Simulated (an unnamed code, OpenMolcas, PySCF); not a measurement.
# CH7BNP at 10 levels of theory: results, times and hardware

CH7BNP has 11 atoms, and is taken here with a charge of +1 and with spin multiplicity 2. A run at the CCSD(T)/def2-SVP level (95 basis functions) took 60 s in the unnamed code, on 1 thread of an Intel Xeon 6975P-C (Granite Rapids).

Neighbour distances include: B–P 1.94 Å, B–N 1.39 Å, B–C 1.57 Å, P–H 1.42 Å. Single points, run with the unnamed code. Settings: def2-SVP (95 functions); unrestricted. Hardware for each run: 1 thread of an Intel Xeon 6975P-C (Granite Rapids).

| Method | Energy (hartree) | Correlation energy (hartree) | Wall time | Notes |
| --- | --- | --- | --- | --- |
| PBE | −462.47390 | – | 7.2 s |  |
| revPBE | −462.70579 | – | 9.3 s |  |
| r²SCAN | −462.70217 | – | 13 s |  |
| HF | −461.37657 | – | 4.5 s |  |
| B3LYP | −462.82763 | – | 10 s |  |
| PBE0 | −462.52282 | – | 11 s |  |
| ωB97M-V | −462.70217 | – | 64 s |  |
| MP2 | −461.87706 | −0.50049 | 4.5 s | 8 frozen orbitals |
| CCSD(T) | −461.95052 | −0.57396 | 60 s | 8 frozen orbitals |

No ratio to PBE is drawn for the higher levels, because of different settings or searches for a lower state. MP2 gives 87 % of the correlation energy of CCSD(T).

The geometry is the same as above. Single points, computed with PySCF 2.14.0. Settings: def2-SVP (95 functions); unrestricted. Hardware for each run: 1 thread of an Arm Neoverse V1.

| Method | Energy (hartree) | Notes |
| --- | --- | --- |
| B3LYP | −462.82763 |  |
| B2PLYP | −462.52547 | 8 frozen orbitals |

The geometry is the same as above. Single points, run with OpenMolcas 26.06. Settings: def2-SVP (95 functions); unrestricted. Each run used 1 thread of an AMD EPYC 7R43 (Zen 3).

| Method | Energy (hartree) |
| --- | --- |
| PBE | −462.47390 |
| r²SCAN | −462.70217 |
| HF | −461.37657 |
| PBE0 | −462.52282 |

The CCSD(T) run was launched with `dft run job.yaml --threads 1 --pin off --max-ram 3480MiB --events-out events.jsonl --progress --plain --runs-dir runs`.

Times are wall-clock times, each measured once on a shared host, where other jobs can slow it. The times of the unnamed code are those of a development build of December 2026. Unless noted, its times include a search for a lower state from other starts. Results belong to these settings; their convergence is not shown here.
